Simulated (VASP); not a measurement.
# Timings for Na5WNO4: PBE and r²SCAN

The system is a periodic cell of composition Na5WNO4. A run at the r²SCAN level (22 atoms, 5×5×3 k mesh) finished in 77 min in VASP, with 1 MPI rank on an AMD EPYC 7R13 (Zen 3).

Cell: 22 atoms, space group Cmc2_1, edges of 5.789, 5.789 and 10.772 Å, angles of 90°, 90° and 60.7°, 14.31 Å³ per atom. Single points with forces, stress and field gradients, computed with VASP 6.6.1. Settings: plane waves to 520 eV with PAW (N, Na_pv, O, W_sv); a 5×5×3 k mesh; no spin polarisation.
- PBE+U (U = 4 eV on W): 7.0 min with 4 MPI ranks on an AMD EPYC 7R13 (Zen 3); gap 3.06 eV, pressure −0.8 GPa, largest force 0.304 eV/Å
- r²SCAN: 77 min with 1 MPI rank on an AMD EPYC 7R13 (Zen 3); gap 3.54 eV, pressure −5.1 GPa, largest force 1.209 eV/Å

No ratio is drawn from the two times, since the runs differ in hardware and settings. The gap is 0.48 eV wider with r²SCAN than with PBE+U. The time of r²SCAN includes a first step with PBE, which took 17 min. A busy host probably lengthened the run of r²SCAN.

Each step of the r²SCAN run was launched with `mpirun -np 1 vasp_std > vasp.out`.

Each time is the wall time of a single run on a shared host, where other jobs can slow it. Gaps are read on the k mesh, which can miss the band edges. Results belong to these settings; their convergence is not shown here.
